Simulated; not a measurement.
# Timings for C51H35F3O: PBE, PBE0 and more

C51H35F3O (SMILES COc1ccc(-c2ccc(-c3ccc(-c4ccc(-c5ccc(-c6ccc(-c7ccc(-c8ccc(C(F)=C(F)F)cc8)cc7)cc6)cc5)cc4)cc3)cc2)cc1) has 90 atoms, and is taken here as neutral and with spin multiplicity 1. A run at the PBE0-D4/def2-SVP level (945 basis functions) finished in 15 s, on one NVIDIA H100 GPU and 4 threads of an AMD EPYC 7R13 (Zen 3), building on an earlier run. Every run below took under a minute.

Neighbour distances: C–F 1.31 to 1.35 Å, C–O 1.35 to 1.41 Å, C–C 1.35 to 1.48 Å, C–H 1.09 to 1.11 Å. Single points, computed with an electronic-structure code. Settings: def2-SVP (945 functions); no search from other starts; density fitting; started from an earlier run. Each one ran with one NVIDIA H100 GPU and 4 threads of an AMD EPYC 7R13 (Zen 3).

| Method | Energy (hartree) | HOMO–LUMO gap (eV) | Dipole (D) | Wall time | Notes |
| --- | --- | --- | --- | --- | --- |
| PBE-D4 | −2334.88118 | 2.45 | – | 10 s |  |
| r²SCAN-D4 | −2336.32710 | 2.64 | 3.54 | 15 s | also forces |
| PBE0-D4 | −2335.04765 | 3.94 | 3.51 | 15 s | also forces |

No ratio to PBE-D4 is drawn for r²SCAN-D4 or PBE0-D4, since the runs differ in settings.

The PBE0-D4 run was launched with `dft run in.yaml --threads 4 --pin off --events-out ev --progress --plain --max-ram 66560MiB --backend cuda --devices 0, --max-vram 37GiB`.

Each time is the wall time of a single run on a host shared with other jobs, which makes it rough. Other jobs may have used the GPU too. The times of the program are those of a development build of December 2026. Results belong to these settings; their convergence is not shown here.
